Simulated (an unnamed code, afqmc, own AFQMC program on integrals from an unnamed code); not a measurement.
How long does CCSD(T) take for CH2N?

CH2N has 4 atoms, and is taken here with a charge of +1 and with spin multiplicity 3, which need not be its ground state. A run at the CCSD(T)/def2-QZVPP level (174 basis functions) took 18 s in the unnamed code, on 4 threads of an Arm Neoverse V1.

Neighbour distances: C–N 1.37 Å, N–H 1.00 Å. Single points, computed with the unnamed code.

Method          Basis                       Energy (hartree)  Correlation energy (hartree)  Wall time  Hardware                                           Notes
PBE             cc-pVDZ (38 functions)      −93.41765         –                             0.63 s     1 thread, Arm Neoverse V2                          unrestricted
r²SCAN          cc-pVDZ (38 functions)      −93.48878         –                             1.2 s      1 thread, Arm Neoverse V2                          unrestricted
HF              cc-pVDZ (38 functions)      −93.04268         –                             0.15 s     1 thread, Arm Neoverse V2                          unrestricted
B3LYP           cc-pVDZ (38 functions)      −93.53035         –                             0.60 s     1 thread, Arm Neoverse V2                          unrestricted
HSE06           cc-pVDZ (38 functions)      −93.41914         –                             0.72 s     1 thread, Arm Neoverse V2                          unrestricted
ωB97M-V         cc-pVDZ (38 functions)      −93.48942         –                             2.0 s      1 thread, Arm Neoverse V2                          unrestricted
B2PLYP          cc-pVDZ (38 functions)      −93.43999         –                             0.96 s     1 thread, Arm Neoverse V2                          2 frozen orbitals; unrestricted
MP2             6-31G (22 functions)        −93.14545         −0.15812                      0.21 s     1 thread, Arm Neoverse V2                          2 frozen orbitals; restricted open-shell
RPA@PBE         cc-pVDZ (38 functions)      −93.41154         −0.39407                      0.96 s     1 thread, Arm Neoverse V2                          2 frozen orbitals; unrestricted
SC-NEVPT2(4,4)  STO-3G (12 functions)       −91.99958         –                             0.15 s     1 thread, Arm Neoverse V2                          frozen core; restricted open-shell
CCSD(T)         cc-pVDZ (38 functions)      −93.29642         −0.25374                      1.4 s      1 thread, Arm Neoverse V2                          2 frozen orbitals; unrestricted
CCSD(T)         def2-TZVPP (90 functions)   −93.37487         −0.30486                      5.5 s      1 × NVIDIA H100 + 1 thread, AMD EPYC 7R13 (Zen 3)  2 frozen orbitals; unrestricted
CCSD(T)         def2-QZVPP (174 functions)  −93.39592         −0.32213                      18 s       4 threads, Arm Neoverse V1                         2 frozen orbitals; unrestricted
CCSDT(Q)        cc-pVDZ (38 functions)      −93.29934         −0.25665                      12 s       1 thread, Arm Neoverse V2                          2 frozen orbitals; unrestricted

No ratio to PBE/cc-pVDZ is drawn for the higher levels, because of different hardware or settings or searches for a lower state. ⟨S²⟩ of the unrestricted determinant reaches 2.40, against 2.00 for a pure spin state. CCSDT(Q)/cc-pVDZ lies 2.92 millihartree below CCSD(T)/cc-pVDZ. The T1 diagnostic reaches 0.064, so coupled cluster is less dependable here than usual.

The geometry is the same as above. Single point, computed with afqmc (an in-house AFQMC program). Settings: cc-pVDZ (38 functions); unrestricted; 10 correlated electrons; integrals made beforehand; AFQMC/CISD (phaseless, with the CISD trial state; statistical error 0.19 millihartree). Result: energy −93.29877 hartree.

The CCSD(T)/def2-QZVPP run was launched with:
    dft run in.yaml --threads 4 --pin off --events-out ev --progress --plain --max-ram 9574MiB

Each time is the wall time of a single run on a host shared with other jobs, which makes it rough. Other jobs may have used the GPU too. The unnamed code was a development build of December 2026, and later builds may differ in speed. Unless noted, its times include a search for a lower state from other starts. The results hold for the settings shown, and need not be converged.
